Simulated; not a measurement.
The cost of calculations on Mn2O5

Mn2O5 has 7 atoms, and is taken here with a charge of −1 and with spin multiplicity 2. A run at the RPA@PBE/def2-TZVPD level (296 basis functions) needed 26 s, on 4 threads of an Arm Neoverse V2, building on an earlier run.

Neighbour distances: Mn–Mn 2.54 Å, Mn–O 1.66 to 1.86 Å, O–O 1.44 Å. Single points, run with an electronic-structure code. Settings: unrestricted; no search from other starts. Each one ran with 4 threads of an Arm Neoverse V2.

Method     Basis                       Energy (hartree)  Correlation energy (hartree)  Wall time  Notes
BLYP-D4    def2-TZVPD (296 functions)  −2678.57656       –                             22 s       started from an earlier run
PBE-D4     def2-TZVPD (296 functions)  −2677.65288       –                             12 s       started from an earlier run; also forces
B97M-V     def2-TZVPD (296 functions)  −2677.77283       –                             36 s       started from an earlier run
r²SCAN-D4  def2-TZVPD (296 functions)  −2678.24216       –                             22 s       started from an earlier run
HF         STO-3G (61 functions)       −2644.27660       –                             3.4 s
HSE06-D4   def2-TZVPD (296 functions)  −2677.53002       –                             24 s       started from an earlier run
PBE0-D4    def2-TZVPD (296 functions)  −2677.55901       –                             27 s       started from an earlier run
MP2        def2-TZVPD (296 functions)  −2676.01603       −2.00136                      60 s       15 frozen orbitals; started from an earlier run
RPA@PBE    def2-TZVPD (296 functions)  −2676.96195       −3.43322                      26 s       15 frozen orbitals; started from an earlier run

No ratio to PBE-D4/def2-TZVPD is drawn for the higher levels, since the runs differ in settings. The highest filled level lies above zero in at least one run, where the extra charge is then held only by the finite basis. ⟨S²⟩ of the unrestricted determinant reaches 5.94, against 0.75 for a pure spin state.

The RPA@PBE/def2-TZVPD run was launched with:
    dft run in.yaml --threads 4 --pin off --events-out ev --progress --plain --max-ram 4787MiB

Each time is the wall time of a single run on a shared host, where other jobs can slow it. The program was a development build of December 2026, and later builds may differ in speed. The results hold for the settings shown, and need not be converged.
